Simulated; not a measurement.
# The cost of calculations on In17P15

The system is a supercell of composition In17P15 with a charge of −1 per cell. A run at the HSE06 level (32 atoms, 1×1×1 shifted k mesh) took 99 s, on 8 threads of an Intel Xeon 6975P-C (Granite Rapids), building on an earlier run.

Cell: 32 atoms, edges of 10.233 Å, angles of 109.5°, 25.78 Å³ per atom. Single points with forces, run with an electronic-structure code. Settings: a 1×1×1 shifted k mesh; spin-polarised; total moment held. Each one ran with 8 threads of an Intel Xeon 6975P-C (Granite Rapids).
- PBE (plane waves to 550 eV with PAW (an earlier set)): 9.1 s; gap 0.24 eV, largest force 0.018 eV/Å, net moment 1.00 μB
- r²SCAN (plane waves to 500 eV with PAW (an earlier set)): 15 s; gap 0.38 eV, largest force 0.064 eV/Å, net moment 1.00 μB
- HSE06 (plane waves to 420 eV with PAW (an earlier set); started from an earlier run; also populations, field gradients and analysis of states): 99 s; largest force 0.029 eV/Å

No ratio to PBE is drawn for r²SCAN or HSE06, since the runs differ in settings. At one k point in this cell, the results of HSE06 may be off.

The HSE06 run was launched with `dft run input.yaml --threads 8 --pin off --max-ram 18841MiB --backend cpu --events-out ev --progress --plain --runs-dir out`.

Each time is the wall time of a single run on a host shared with other jobs, which makes it rough. The times of the program are those of a development build of December 2026. With spin, its times can include a search for a lower state. Gaps lie between the cell's highest filled and lowest empty level on the k mesh. The 1×1×1 mesh is coarse, and a denser one would cost more. Results belong to these settings; their convergence is not shown here.
